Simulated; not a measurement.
# Al32CAs31 at 2 levels of theory: results, times and hardware

The system is a supercell of composition Al32CAs31. A run at the HSE06 level (64 atoms, 1×1×1 shifted k mesh) finished in 51 s, on one NVIDIA GB200 GPU and 8 threads of an Arm Neoverse V2. Every run below took under a minute.

Cell: 64 atoms, edges of 11.348 Å, angles of 90°, 22.83 Å³ per atom. Single point with forces, populations and analysis of states, run with an electronic-structure code. Settings: plane waves to 420 eV with PAW; a 1×1×1 shifted k mesh; spin-polarised; symmetry off. HSE06 took 51 s on one NVIDIA GB200 GPU and 8 threads of an Arm Neoverse V2. Result: largest force 0.104 eV/Å.

At one k point in this cell, the results of HSE06 may be off.

Starting cell: 64 atoms, edges of 11.348 Å, angles of 90°, 22.83 Å³ per atom. Its atoms' positions may differ from those above. Relaxation of the atoms, computed with an electronic-structure code. Further output: populations. Settings: plane waves to 420 eV with PAW; a 1×1×1 shifted k mesh; spin-polarised; symmetry off. PBEsol took 6.9 s on one NVIDIA GB200 GPU and 8 threads of an Arm Neoverse V2. Result: no gap, net moment 0.60 μB.

The HSE06 run was launched with `dft run in.yaml --threads 8 --pin off --max-ram 118750MiB --runs-dir r --events-out ev --progress --plain --backend cuda --devices 0, --max-vram 170GiB`.

Each time is the wall time of a single run on a host shared with other jobs, which makes it rough. Other jobs may have used the GPU too. The times of the program are those of a development build of December 2026. With spin, its times can include a search for a lower state. The 1×1×1 mesh is coarse, and a denser one would cost more. The results hold for the settings shown, and need not be converged.
